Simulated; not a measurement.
# The cost of calculations on CH5AlN

CH5AlN has 8 atoms, and is taken here with a charge of +1 and with spin multiplicity 1. A run at the CCSD(T)/def2-TZVPP level (174 basis functions) needed 23 s, on 2 threads of an Arm Neoverse V1. Every run below took under a minute.

Neighbour distances include: Al–N 1.93 Å, Al–C 1.89 Å, C–N 1.54 Å, Al–H 1.55 Å. Single points, run with an electronic-structure code. Settings: def2-TZVPP (174 functions). Each run used 2 threads of an Arm Neoverse V1.

| Method | Energy (hartree) | Correlation energy (hartree) | HOMO–LUMO gap (eV) | Wall time | Notes |
| --- | --- | --- | --- | --- | --- |
| PBE-D4 | −337.80426 | – | – | 1.7 s |  |
| r²SCAN-D4 | −337.97865 | – | – | 3.7 s |  |
| B3LYP-D4 | −338.09600 | – | – | 2.5 s |  |
| PBE0-D4 | −337.83731 | – | 6.53 | 2.5 s |  |
| ωB97M-V | −337.99981 | – | – | 7.5 s |  |
| CCSD(T) | −337.43066 | −0.49292 | – | 23 s | 7 frozen orbitals |

With matching settings and hardware, r²SCAN-D4 took about 2.2 times as long as PBE-D4, ωB97M-V about 4.4 times and CCSD(T) about 13 times.

The CCSD(T) run was launched with `dft run in.yaml --threads 2 --pin off --events-out ev --progress --plain --max-ram 4352MiB`.

Times are wall-clock times, each measured once on a host shared with other jobs, which makes it rough. The program was a development build of December 2026, and later builds may differ in speed. Unless noted, its times include a search for a lower state from other starts. Results belong to these settings; their convergence is not shown here.
